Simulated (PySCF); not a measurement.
# CH2BF4Ga at 5 levels of theory: results, times and hardware

CH2BF4Ga (SMILES FB(F)[CH2][Ga]([F])[F]) has 9 atoms, and is taken here as neutral and with spin multiplicity 1. An NMR calculation at the B3LYP/pcSseg-1 level (153 basis functions) took 14 s in PySCF, on 1 thread of an Arm Neoverse V1. Every run below took under a minute.

Neighbour distances include: Ga–F 1.74 Å, Ga–C 1.94 Å, B–F 1.32 Å, B–C 1.55 Å. NMR calculations, run with PySCF 2.14.0 (with in-house routines). Settings: pcSseg-1 (153 functions); density fitting. Each run used 1 thread of an Arm Neoverse V1.
- KT3: 20 s; mean C shielding 187.1 ppm, mean H shielding 30.65 ppm, HOMO–LUMO gap 6.23 eV
- PBE: 19 s; mean C shielding 182.6 ppm, mean H shielding 30.40 ppm, HOMO–LUMO gap 6.14 eV
- B3LYP: 14 s; mean C shielding 183.9 ppm, mean H shielding 30.68 ppm, HOMO–LUMO gap 8.01 eV
- BHandHLYP: 14 s; mean C shielding 191.8 ppm, mean H shielding 30.82 ppm, HOMO–LUMO gap 10.81 eV
- PBE0: 14 s; mean C shielding 189.7 ppm, mean H shielding 30.55 ppm, HOMO–LUMO gap 8.62 eV

At the same numerical settings on the same kind of machine, PBE0 took about 0.72 times as long as PBE. A ratio under one can come from fewer iterations or a quieter host.

Each time is the wall time of a single run on a shared host, where other jobs can slow it. Results belong to these settings; their convergence is not shown here.
